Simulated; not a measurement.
# Timings for MoCl2: PBEsol and r²SCAN

The system is a crystal of composition MoCl2. A run at the r²SCAN level (3 atoms, 6×6×6 k mesh) finished in 9.7 s, on 1 thread of an Arm Neoverse V1. Every run below took under ten minutes.

Starting cell: 3 atoms, space group R3m, edges of 6.999 Å, angles of 25.2°, 18.30 Å³ per atom. Relaxation of cell and atoms, run with an electronic-structure code. Settings: plane waves to 420 eV with PAW; an 18×18×18 k mesh; no spin polarisation. PBEsol took 4.9 min on 1 thread of a virtual AMD Turin (Zen 5). Result: relaxed volume 18.65 Å³/atom, no gap.

Another cell: 3 atoms, space group R3m, edges of 3.383, 3.383 and 6.751 Å, angles of 75.5°, 104.5° and 120°, 21.36 Å³ per atom. Single point with forces and stress, run with an electronic-structure code. Settings: plane waves to 500 eV with PAW; a 6×6×6 k mesh; no spin polarisation. r²SCAN took 9.7 s on 1 thread of an Arm Neoverse V1. Result: no gap, pressure −6.9 GPa, largest force 0.380 eV/Å.

The r²SCAN run was launched with `dft run input.yaml --threads 1 --pin off --max-ram 2560MiB --backend cpu --events-out ev --progress --plain --runs-dir out`.

Each time is the wall time of a single run on a host shared with other jobs, which makes it rough. The program was a development build of December 2026, and later builds may differ in speed. Results belong to these settings; their convergence is not shown here.
